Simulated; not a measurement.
# What HF and r²SCAN cost for AlSi2H5O

AlSi2H5O (SMILES [SiH2][AlH][O][SiH2+]) has 9 atoms, and is taken here with a charge of +1 and with spin multiplicity 2. A run at the r²SCAN-D4/def2-SVP level (93 basis functions) needed 4.5 s, on 2 threads of an Intel Xeon at 2.7 GHz.

Neighbour distances include: Al–Si 2.40 Å, Si–O 1.60 Å, Al–O 1.73 Å, Si–H 1.44 to 1.48 Å. Single points, run with an electronic-structure code. Settings: unrestricted. Each one ran with 2 threads of an Intel Xeon at 2.7 GHz.
- r²SCAN-D4 (def2-SVP, 93 functions; no search from other starts): 4.5 s; energy −898.93926 hartree
- HF (STO-3G, 37 functions): 0.81 s; energy −886.79225 hartree

No ratio is drawn from the two times, since the runs differ in settings.

The r²SCAN-D4/def2-SVP run was launched with `dft run input.yaml --threads 2 --pin off --max-ram 4350MiB --events-out events.jsonl --progress --plain --runs-dir runs`.

Times are wall-clock times, each measured once on a shared host, where other jobs can slow it. The program was a development build of December 2026, and later builds may differ in speed. Unless noted, its times include a search for a lower state from other starts. Results belong to these settings; their convergence is not shown here.
